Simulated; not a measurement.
# What HF and r²SCAN cost for GePH6O

GePH6O (SMILES O[PH2+][GeH3]) has 9 atoms, and is taken here with a charge of +1 and with spin multiplicity 1. A run at the r²SCAN-D4/def2-SVP level (94 basis functions) took 1.9 s, on 2 threads of an AMD EPYC 7R43 (Zen 3). Every run below took under ten seconds.

Neighbour distances include: Ge–P 2.36 Å, P–O 1.58 Å, Ge–H 1.49 to 1.50 Å, P–H 1.38 to 1.39 Å. Single points, run with an electronic-structure code. Hardware for each run: 2 threads of an AMD EPYC 7R43 (Zen 3).

| Method | Basis | Energy (hartree) | HOMO–LUMO gap (eV) | Wall time | Notes |
| --- | --- | --- | --- | --- | --- |
| r²SCAN-D4 | def2-SVP (94 functions) | −2496.41433 | 6.62 | 1.9 s | no search from other starts |
| HF | STO-3G (38 functions) | −2465.83604 | – | 0.28 s |  |

No ratio is drawn from the two times, since the runs differ in settings.

The r²SCAN-D4/def2-SVP run was launched with `dft run input.yaml --threads 2 --pin off --max-ram 4350MiB --events-out events.jsonl --progress --plain --runs-dir runs`.

Each time is the wall time of a single run on a host shared with other jobs, which makes it rough. The program was a development build of December 2026, and later builds may differ in speed. Unless noted, its times include a search for a lower state from other starts. Results belong to these settings; their convergence is not shown here.
